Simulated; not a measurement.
# The cost of calculations on TaSF3

TaSF3 has 5 atoms, and is taken here as neutral and with spin multiplicity 3, which need not be its ground state. A run at the PBE0-D4/def2-TZVP level (170 basis functions) took 12 s, on 4 threads of an Arm Neoverse V2. Every run below took under a minute.

Neighbour distances: Ta–S 2.15 Å, Ta–F 1.87 Å. Single points, run with an electronic-structure code. Settings: def2-TZVP (170 functions); unrestricted; no search from other starts; core potential. Each one ran with 4 threads of an Arm Neoverse V2.

| Method | Energy (hartree) | Wall time | Notes |
| --- | --- | --- | --- |
| PBE-D4 | −754.62042 | 6.5 s | started from an earlier run |
| r²SCAN-D4 | −754.91969 | 20 s | started from an earlier run |
| PBE0-D4 | −754.59803 | 12 s |  |

No ratio to PBE-D4 is drawn for r²SCAN-D4 or PBE0-D4, because of different settings or a start from an earlier run.

The PBE0-D4 run was launched with `dft run in.yaml --threads 4 --pin off --events-out ev --progress --plain --max-ram 3916MiB`.

Each time is the wall time of a single run on a host shared with other jobs, which makes it rough. The program was a development build of December 2026, and later builds may differ in speed. Results belong to these settings; their convergence is not shown here.
